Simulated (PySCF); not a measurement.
C11H13NO3 at 3 levels of theory: results, times and hardware

C11H13NO3 (SMILES O=CCCNC(=O)OCc1ccccc1) has 28 atoms, and is taken here as neutral and with spin multiplicity 1. An NMR calculation at the B3LYP/pcSseg-1 level (320 basis functions) finished in 2.5 min in PySCF, on 1 thread of an Intel Xeon at 2.3 GHz.

Neighbour distances include: C–O 1.20 to 1.43 Å, C–N 1.35 to 1.44 Å, C–C 1.38 to 1.53 Å, N–H 1.01 Å. NMR calculations, run with PySCF 2.14.0 (with in-house routines). Settings: pcSseg-1 (320 functions); density fitting. Each one ran with 1 thread of an Intel Xeon at 2.3 GHz.

Method  Mean C shielding (ppm)  Mean H shielding (ppm)  HOMO–LUMO gap (eV)  Wall time  Notes
PBE     61.2                    25.79                   3.80                3.3 min
B3LYP   58.6                    26.04                   5.89                2.5 min
PBE0    64.5                    25.87                   6.42                2.9 min    also fields on a grid

On like hardware and at like settings, B3LYP took about 0.76 times as long as PBE. A ratio under one can come from fewer iterations or a quieter host. No ratio to PBE is drawn for PBE0, since the runs differ in settings.

Times are wall-clock times, each measured once on a shared host, where other jobs can slow it. The results hold for the settings shown, and need not be converged.
